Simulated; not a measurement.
# Timings for C3H4AlF: BLYP, CCSD(T) and more

C3H4AlF (SMILES C=[C]1[AlH][CH]1F) has 9 atoms, and is taken here as neutral and with spin multiplicity 1. A run at the CCSD(T)/def2-TZVPP level (222 basis functions) finished in 93 s, on 2 threads of an AMD EPYC 7B13 (Zen 3).

Neighbour distances include: Al–C 1.89 to 1.96 Å, C–F 1.38 Å, C–C 1.34 to 1.49 Å, Al–H 1.58 Å. Single points, run with an electronic-structure code. Hardware for each run: 2 threads of an AMD EPYC 7B13 (Zen 3).

| Method | Basis | Energy (hartree) | Correlation energy (hartree) | HOMO–LUMO gap (eV) | Dipole (D) | Wall time | Notes |
| --- | --- | --- | --- | --- | --- | --- | --- |
| BLYP-D4 | def2-TZVPP (222 functions) | −458.94636 | – | 2.81 | – | 2.5 s |  |
| revPBE-D4 | def2-TZVPP (222 functions) | −458.88744 | – | 2.86 | – | 2.3 s |  |
| B97M-V | def2-TZVPP (222 functions) | −458.89634 | – | 3.20 | – | 9.5 s |  |
| r²SCAN-D4 | def2-TZVPP (222 functions) | −458.84465 | – | 3.25 | 2.36 | 6.0 s | also forces |
| CAM-B3LYP-D4 | def2-TZVPP (222 functions) | −458.89921 | – | 6.83 | – | 4.0 s |  |
| HSE06-D4 | def2-TZVPP (222 functions) | −458.61611 | – | 3.89 | – | 4.1 s |  |
| PBE0-D4 | def2-TZVPP (222 functions) | −458.63297 | – | 4.64 | – | 3.7 s |  |
| B2PLYP | def2-TZVPP (222 functions) | −458.70418 | – | – | – | 6.5 s | 9 frozen orbitals |
| MP2 | def2-QZVPP (418 functions) | −458.14306 | −0.86555 | – | – | 30 s | 9 frozen orbitals |
| RPA@PBE | def2-TZVPP (222 functions) | −458.50381 | −1.30385 | – | – | 6.5 s | 9 frozen orbitals |
| CCSD(T) | def2-TZVPP (222 functions) | −458.13097 | −0.86989 | – | – | 93 s | 9 frozen orbitals |

At the same numerical settings on the same kind of machine, B2PLYP/def2-TZVPP took about 2.6 times as long as BLYP-D4/def2-TZVPP, RPA@PBE/def2-TZVPP about 2.6 times and CCSD(T)/def2-TZVPP about 37 times. No ratio to BLYP-D4/def2-TZVPP is drawn for r²SCAN-D4/def2-TZVPP or MP2/def2-QZVPP, since the runs differ in settings.

The CCSD(T)/def2-TZVPP run was launched with `dft run in.yaml --threads 2 --pin off --events-out ev --progress --plain --max-ram 4352MiB`.

Times are wall-clock times, each measured once on a host shared with other jobs, which makes it rough. The times of the program are those of a development build of December 2026. Unless noted, its times include a search for a lower state from other starts. The results hold for the settings shown, and need not be converged.
